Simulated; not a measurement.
# Cu6: results and run times by method

Cu6 has 6 atoms, and is taken here with a charge of +1 and with spin multiplicity 2. A run at the PBE0-D4/def2-SVP level (186 basis functions) needed 49 s, on 4 threads of an Arm Neoverse V1.

Neighbour distances: Cu–Cu 2.31 to 2.37 Å. Single points, computed with an electronic-structure code. Settings: def2-SVP (186 functions); unrestricted; no search from other starts. Each one ran with 4 threads of an Arm Neoverse V1.
- PBE-D4 (started from an earlier run): 30 s; energy −9840.12839 hartree
- r²SCAN-D4 (started from an earlier run): 85 s; energy −9841.52575 hartree
- PBE0-D4: 49 s; energy −9840.11655 hartree

No ratio to PBE-D4 is drawn for r²SCAN-D4 or PBE0-D4, because of different settings or a start from an earlier run.

The PBE0-D4 run was launched with `dft run in.yaml --threads 4 --pin off --events-out ev --progress --plain --max-ram 4787MiB`.

Each time is the wall time of a single run on a shared host, where other jobs can slow it. The program was a development build of December 2026, and later builds may differ in speed. Results belong to these settings; their convergence is not shown here.
